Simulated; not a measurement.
Timings for CH3Si2: PBE, CCSD(T) and more

CH3Si2 (SMILES C[Si]#[Si]) has 6 atoms, and is taken here as neutral and with spin multiplicity 2. A run at the CCSD(T)/def2-TZVPP level (157 basis functions) finished in 1.9 min, on 2 threads of an Arm Neoverse N1. Every run below took under five minutes.

Neighbour distances: Si–Si 2.13 Å, Si–C 1.87 Å, C–H 1.09 Å. Single points, computed with an electronic-structure code. Settings: def2-TZVPP (157 functions); unrestricted. Hardware for each run: 2 threads of an Arm Neoverse N1.

Method     Energy (hartree)  Correlation energy (hartree)  Wall time  Notes
PBE-D4     −618.47282        –                             18 s
r²SCAN-D4  −618.73670        –                             73 s
B3LYP-D4   −618.86331        –                             39 s
PBE0-D4    −618.52482        –                             23 s
ωB97M-V    −618.74542        –                             68 s
CCSD(T)    −617.82664        −0.42987                      1.9 min    11 frozen orbitals

No ratio to PBE-D4 is drawn for the higher levels, because of different settings or searches for a lower state. ⟨S²⟩ of the unrestricted determinant reaches 1.11, against 0.75 for a pure spin state. The T1 diagnostic reaches 0.059, so coupled cluster is less dependable here than usual.

The CCSD(T) run was launched with:
    dft run in.yaml --threads 2 --pin off --events-out ev --progress --plain --max-ram 4352MiB

Each time is the wall time of a single run on a host shared with other jobs, which makes it rough. The times of the program are those of a development build of December 2026. Unless noted, its times include a search for a lower state from other starts. Results belong to these settings; their convergence is not shown here.
